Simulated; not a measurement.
# What HF and r²SCAN cost for CH4BInSi

CH4BInSi has 8 atoms, and is taken here as neutral and with spin multiplicity 1. A run at the r²SCAN-D4/def2-SVP level (92 basis functions) finished in 6.9 s, on 1 thread of an AMD EPYC (Zen 3).

Neighbour distances include: In–Si 2.79 Å, In–C 2.67 Å, In–B 2.82 Å, Si–C 1.85 Å. Single points, run with an electronic-structure code. Hardware for each run: 1 thread of an AMD EPYC (Zen 3).

| Method | Basis | Energy (hartree) | Wall time | Notes |
| --- | --- | --- | --- | --- |
| r²SCAN-D4 | def2-SVP (92 functions) | −544.79200 | 6.9 s | no search from other starts; core potential |
| HF | STO-3G (50 functions) | −6032.46174 | 2.0 s |  |

No ratio is drawn from the two times, since the runs differ in settings.

The r²SCAN-D4/def2-SVP run was launched with `dft run input.yaml --threads 1 --pin off --max-ram 2610MiB --events-out events.jsonl --progress --plain --runs-dir runs`.

Times are wall-clock times, each measured once on a shared host, where other jobs can slow it. The times of the program are those of a development build of December 2026. Unless noted, its times include a search for a lower state from other starts. The results hold for the settings shown, and need not be converged.
